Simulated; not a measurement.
# Timings for C5H8O: LDA, CCSD(T) and more

C5H8O (SMILES C=C1CC1(C)O) has 14 atoms, and is taken here as neutral and with spin multiplicity 1. A run at the CCSD(T)/def2-TZVPP level (298 basis functions) needed 15 min, on 4 threads of an Arm Neoverse V2.

Neighbour distances: C–O 1.40 Å, C–C 1.31 to 1.52 Å, O–H 0.96 Å, C–H 1.09 Å. Single points, run with an electronic-structure code. Each one ran with 4 threads of an Arm Neoverse V2.

| Method | Basis | Energy (hartree) | Correlation energy (hartree) | HOMO–LUMO gap (eV) | Dipole (D) | Wall time | Notes |
| --- | --- | --- | --- | --- | --- | --- | --- |
| LDA | def2-TZVPP (298 functions) | −268.23829 | – | 4.93 | – | 1.5 s |  |
| revPBE-D4 | def2-TZVPP (298 functions) | −270.55602 | – | 5.03 | – | 2.5 s |  |
| B97M-V | def2-TZVPP (298 functions) | −270.58765 | – | 5.71 | – | 11 s |  |
| r²SCAN-D4 | def2-TZVPP (298 functions) | −270.44663 | – | 5.52 | 1.20 | 6.0 s | also forces |
| BHLYP-D4 | def2-TZVPP (298 functions) | −270.44810 | – | 9.64 | – | 3.6 s |  |
| HSE06-D4 | def2-TZVPP (298 functions) | −270.27617 | – | 6.66 | – | 3.8 s |  |
| PBE0-D4 | def2-TZVPP (298 functions) | −270.29206 | – | 7.45 | – | 3.4 s |  |
| B2PLYP | def2-TZVPP (298 functions) | −270.36852 | – | – | – | 7.5 s | 6 frozen orbitals |
| MP2 | def2-QZVPP (582 functions) | −270.03370 | −1.13500 | – | – | 36 s | 6 frozen orbitals |
| RPA@PBE | def2-TZVPP (298 functions) | −270.54374 | −1.71445 | – | – | 7.5 s | 6 frozen orbitals |
| CCSD(T) | def2-TZVPP (298 functions) | −270.03838 | −1.15181 | – | – | 15 min | 6 frozen orbitals |

On like hardware and at like settings, B2PLYP/def2-TZVPP took about 5.0 times as long as LDA/def2-TZVPP, RPA@PBE/def2-TZVPP about 5.0 times and CCSD(T)/def2-TZVPP about 620 times. No ratio to LDA/def2-TZVPP is drawn for r²SCAN-D4/def2-TZVPP or MP2/def2-QZVPP, since the runs differ in settings.

The CCSD(T)/def2-TZVPP run was launched with `dft run in.yaml --threads 4 --pin off --events-out ev --progress --plain --max-ram 10444MiB`.

Times are wall-clock times, each measured once on a shared host, where other jobs can slow it. The times of the program are those of a development build of December 2026. Unless noted, its times include a search for a lower state from other starts. Results belong to these settings; their convergence is not shown here.
